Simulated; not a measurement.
# C2H6AlBrO: results and run times by method

C2H6AlBrO has 11 atoms, and is taken here as neutral and with spin multiplicity 1. A run at the r²SCAN-D4/def2-SVP level (122 basis functions) finished in 1.3 s, on 2 threads of an Intel Xeon 6975P-C (Granite Rapids). Every run below took under ten seconds.

Neighbour distances include: Al–Br 2.53 Å, C–Br 2.02 Å, Al–O 1.84 Å, Al–C 1.99 to 2.01 Å. Single points, run with an electronic-structure code. Hardware for each run: 2 threads of an Intel Xeon 6975P-C (Granite Rapids).

| Method | Basis | Energy (hartree) | HOMO–LUMO gap (eV) | Wall time | Notes |
| --- | --- | --- | --- | --- | --- |
| r²SCAN-D4 | def2-SVP (122 functions) | −2970.97571 | 5.40 | 1.3 s | no search from other starts |
| HF | STO-3G (48 functions) | −2935.81941 | – | 0.18 s |  |

No ratio is drawn from the two times, since the runs differ in settings.

The r²SCAN-D4/def2-SVP run was launched with `dft run input.yaml --threads 2 --pin off --max-ram 5220MiB --events-out events.jsonl --progress --plain --runs-dir runs`.

Times are wall-clock times, each measured once on a shared host, where other jobs can slow it. The program was a development build of December 2026, and later builds may differ in speed. Unless noted, its times include a search for a lower state from other starts. Results belong to these settings; their convergence is not shown here.
